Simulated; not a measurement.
# Timings for C4H4Ca: r²SCAN, CCSD(T) and more

C4H4Ca has 9 atoms, and is taken here as neutral and with spin multiplicity 1. A run at the CCSD(T)/def2-SVP level (100 basis functions) took 20 s, on 2 threads of an Intel Xeon at 2.5 GHz (Skylake/Cascade Lake). Every run below took under a minute.

Neighbour distances: Ca–C 2.37 to 2.52 Å, C–C 1.30 to 1.45 Å, C–H 1.09 Å. Single points, computed with an electronic-structure code. Hardware for each run: 2 threads of an Intel Xeon at 2.5 GHz (Skylake/Cascade Lake).

| Method | Basis | Energy (hartree) | Correlation energy (hartree) | HOMO–LUMO gap (eV) | Dipole (D) | Wall time | Notes |
| --- | --- | --- | --- | --- | --- | --- | --- |
| PBE0 | def2-TZVPD (220 functions) | −832.01529 | – | 2.41 | 5.87 | 15 s | also forces |
| MP2 | def2-TZVPP (216 functions) | −831.36736 | −0.87056 | – | – | 19 s | 9 frozen orbitals |
| CCSD(T) | def2-SVP (100 functions) | −830.97433 | −0.73528 | – | – | 20 s | 9 frozen orbitals |

No ratio to PBE0/def2-TZVPD is drawn for MP2/def2-TZVPP or CCSD(T)/def2-SVP, since the runs differ in settings.

Another geometry was used too. Neighbour distances: Ca–C 2.43 to 2.80 Å, C–C 1.26 to 1.40 Å, C–H 1.08 to 1.09 Å. Single point, computed with an electronic-structure code. Settings: def2-SVP (100 functions); no search from other starts. r²SCAN-D4 took 3.9 s on 2 threads of an Intel Xeon at 2.5 GHz (Skylake/Cascade Lake). Result: energy −831.98418 hartree, HOMO–LUMO gap 1.17 eV.

The CCSD(T)/def2-SVP run was launched with `dft run input.yaml --threads 2 --pin off --max-ram 4350MiB --events-out events.jsonl --progress --plain --runs-dir runs`.

Each time is the wall time of a single run on a shared host, where other jobs can slow it. The times of the program are those of a development build of December 2026. Unless noted, its times include a search for a lower state from other starts. Results belong to these settings; their convergence is not shown here.
